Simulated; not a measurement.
# Timings for C4H7FOS: HF and r²SCAN

C4H7FOS (SMILES COC1SC1CF) has 14 atoms, and is taken here as neutral and with spin multiplicity 1. A run at the r²SCAN-D4/def2-SVP level (137 basis functions) needed 2.0 s, on 4 threads of an Arm Neoverse V1. Every run below took under ten seconds.

Neighbour distances include: C–S 1.81 to 1.83 Å, C–F 1.37 Å, C–O 1.36 to 1.41 Å, C–C 1.48 to 1.51 Å. Single points, computed with an electronic-structure code. Hardware for each run: 4 threads of an Arm Neoverse V1.
- r²SCAN-D4 (def2-SVP, 137 functions; no search from other starts): 2.0 s; energy −729.27755 hartree
- HF (STO-3G, 46 functions): 0.20 s; energy −718.71441 hartree

No cost ratio is given, since the runs differ in settings.

The r²SCAN-D4/def2-SVP run was launched with `dft run input.yaml --threads 4 --pin off --max-ram 7830MiB --events-out events.jsonl --progress --plain --runs-dir runs`.

Times are wall-clock times, each measured once on a shared host, where other jobs can slow it. The program was a development build of December 2026, and later builds may differ in speed. Unless noted, its times include a search for a lower state from other starts. The results hold for the settings shown, and need not be converged.
